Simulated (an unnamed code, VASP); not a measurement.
# Mg4Te3Se: PBEsol and r²SCAN

The system is a crystal of composition Mg4Te3Se. A relaxation of cell and atoms at the r²SCAN+rVV10 level (8 atoms, 6×6×2 k mesh) took 2.2 min in the unnamed code, on 4 threads of an Arm Neoverse V2.

Starting cell: 8 atoms, space group Pmm2, edges of 3.963, 4.007 and 14.096 Å, angles of 90°, 27.97 Å³ per atom. Relaxation of cell and atoms, computed with the unnamed code. Settings: plane waves to 500 eV with PAW; a 6×6×2 k mesh; no spin polarisation. r²SCAN+rVV10 took 2.2 min on 4 threads of an Arm Neoverse V2. Result: relaxed volume 28.06 Å³/atom, gap 1.31 eV.

Starting cell: 8 atoms, space group P1, edges of 4.055, 4.001 and 14.126 Å, angles of 88.4°, 90.5° and 90.5°, 28.64 Å³ per atom. Relaxation of cell and atoms, computed with VASP 6.6.1. Settings: plane waves to 600 eV with PAW (Mg, Se, Te); a 4×4×2 k mesh; no spin polarisation; PBEsol. Result: relaxed volume 24.57 Å³/atom, gap 0.54 eV.

The r²SCAN+rVV10 run was launched with `dft run input.yaml --threads 4 --pin off --max-ram 4608MiB --backend cpu --events-out ev --progress --plain --runs-dir out`.

Each time is the wall time of a single run on a host shared with other jobs, which makes it rough. The times of the unnamed code are those of a development build of December 2026. Gaps are read on the k mesh, which can miss the band edges. Results belong to these settings; their convergence is not shown here.
